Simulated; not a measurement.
# C2H6O2S2W: results and run times by method

C2H6O2S2W has 13 atoms, and is taken here with a charge of +1 and with spin multiplicity 2. A run at the PBE0-D4/def2-TZVP level (274 basis functions) finished in 29 s, on 4 threads of an Intel Xeon Platinum 8259CL (Cascade Lake). Every run below took under a minute.

Neighbour distances: W–S 2.16 Å, W–O 1.87 Å, C–O 1.41 Å, C–H 1.11 Å. Single points, run with an electronic-structure code. Settings: def2-TZVP (274 functions); unrestricted; no search from other starts; core potential. Each run used 4 threads of an Intel Xeon Platinum 8259CL (Cascade Lake).

| Method | Energy (hartree) | Wall time | Notes |
| --- | --- | --- | --- |
| PBE-D4 | −1093.21182 | 13 s | started from an earlier run |
| BHLYP-D4 | −1093.46905 | 27 s | started from an earlier run |
| PBE0-D4 | −1093.19945 | 29 s |  |

No ratio to PBE-D4 is drawn for BHLYP-D4 or PBE0-D4, because of different settings or a start from an earlier run.

The PBE0-D4 run was launched with `dft run in.yaml --threads 4 --pin off --events-out ev --progress --plain --max-ram 8704MiB`.

Times are wall-clock times, each measured once on a host shared with other jobs, which makes it rough. The times of the program are those of a development build of December 2026. The results hold for the settings shown, and need not be converged.
